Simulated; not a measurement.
What PBEsol and HSE06 cost for Na32SbH30

The system is a supercell of composition Na32SbH30 with a charge of +1 per cell. A run at the HSE06 level (63 atoms, 1×1×1 shifted k mesh) needed 23 s, on one NVIDIA GB300 GPU and 8 threads of an Arm Neoverse V2.

Cell: 63 atoms, edges of 9.586 Å, angles of 90°, 13.98 Å³ per atom. Single point with forces, populations and analysis of states, computed with an electronic-structure code. Settings: plane waves to 420 eV with PAW; a 1×1×1 shifted k mesh; spin-polarised; symmetry off. HSE06 took 23 s on one NVIDIA GB300 GPU and 8 threads of an Arm Neoverse V2. Result: largest force 0.053 eV/Å.

At one k point in this cell, the results of HSE06 may be off.

Starting cell: 63 atoms, edges of 9.586 Å, angles of 90°, 13.98 Å³ per atom. Its atoms' positions may differ from those above. Relaxation of the atoms, computed with an electronic-structure code. Further output: populations. Settings: plane waves to 420 eV with PAW; a 1×1×1 shifted k mesh; no spin polarisation; symmetry off. PBEsol took 12 s on one NVIDIA GB300 GPU and 8 threads of an Arm Neoverse V2. Result: no gap.

The HSE06 run was launched with:
    dft run in.yaml --threads 8 --pin off --max-ram 118750MiB --runs-dir r --events-out ev --progress --plain --backend cuda --devices 0,

Each time is the wall time of a single run on a shared host, where other jobs can slow it. Other jobs may have used the GPU too. The times of the program are those of a development build of December 2026. With spin, its times can include a search for a lower state. The 1×1×1 mesh is coarse, and a denser one would cost more. Results belong to these settings; their convergence is not shown here.
